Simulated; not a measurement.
How long does r²SCAN take for ClF3?

The system is a crystal of composition ClF3. A relaxation of cell and atoms at the r²SCAN level (4 atoms, 6×6×4 k mesh) finished in 19 s, on 1 thread of an Arm Neoverse V2.

Starting cell: 4 atoms, space group P6/mmm, edges of 4.082, 4.082 and 4.308 Å, angles of 90°, 90° and 120°, 15.54 Å³ per atom. Relaxations of cell and atoms, run with an electronic-structure code. Settings: a 6×6×4 k mesh; no spin polarisation.

Method  Basis        Relaxed volume (Å³/atom)  Gap (eV)  Wall time  Hardware
PBE     PAW, 420 eV  14.05                     none      13 s       1 thread, Intel Xeon at 2.7 GHz
r²SCAN  PAW, 500 eV  13.48                     none      19 s       1 thread, Arm Neoverse V2

No ratio is drawn from the two times, since the runs differ in hardware and settings.

The r²SCAN run was launched with:
    dft run input.yaml --threads 1 --pin off --max-ram 3072MiB --backend cpu --events-out ev --progress --plain --runs-dir out

Times are wall-clock times, each measured once on a shared host, where other jobs can slow it. The times of the program are those of a development build of December 2026. Results belong to these settings; their convergence is not shown here.
